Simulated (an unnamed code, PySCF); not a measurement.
# Timings for C2H7BN2: r²SCAN, CCSD(T) and more

C2H7BN2 (SMILES C[NH2+][BH2-]C#N) has 12 atoms, and is taken here as neutral and with spin multiplicity 1. A run at the CCSD(T)/def2-SVP level (105 basis functions) took 13 s in the unnamed code, on 2 threads of an Intel Xeon at 2.7 GHz.

Neighbour distances include: C–N 1.16 to 1.47 Å, B–N 1.62 Å, B–C 1.58 Å, N–H 1.02 Å. Single points, computed with the unnamed code. Each run used 2 threads of an Intel Xeon at 2.7 GHz.

| Method | Basis | Energy (hartree) | Correlation energy (hartree) | Wall time | Notes |
| --- | --- | --- | --- | --- | --- |
| MP2 | def2-TZVPP (253 functions) | −214.35345 | −0.85777 | 11 s | 5 frozen orbitals |
| CCSD(T) | def2-SVP (105 functions) | −214.02653 | −0.77472 | 13 s | 5 frozen orbitals |

No cost ratio is given, since the runs differ in settings.

Another geometry was used too. Neighbour distances include: C–N 1.15 to 1.46 Å, B–N 1.64 Å, B–C 1.55 Å, N–H 1.02 Å. TDDFT calculation with polarisability and fields on a grid, run with PySCF 2.14.0 (with in-house routines). Settings: def2-SVPD (156 functions); density fitting; PBE0 (6 singlets and 2 triplets). Result: lowest singlet excitation 6.49 eV, HOMO–LUMO gap 7.69 eV.

Another geometry was used too. Neighbour distances include: C–N 1.15 to 1.46 Å, B–N 1.65 Å, B–C 1.55 Å, N–H 1.02 Å. Single point, computed with the unnamed code. Settings: def2-SVP (105 functions); no search from other starts. r²SCAN-D4 took 2.0 s on 2 threads of an Intel Xeon at 2.7 GHz. Result: energy −214.49417 hartree.

The CCSD(T)/def2-SVP run was launched with `dft run input.yaml --threads 2 --pin off --max-ram 4350MiB --events-out events.jsonl --progress --plain --runs-dir runs`.

Each time is the wall time of a single run on a host shared with other jobs, which makes it rough. The times of the unnamed code are those of a development build of December 2026. Unless noted, its times include a search for a lower state from other starts. Results belong to these settings; their convergence is not shown here.
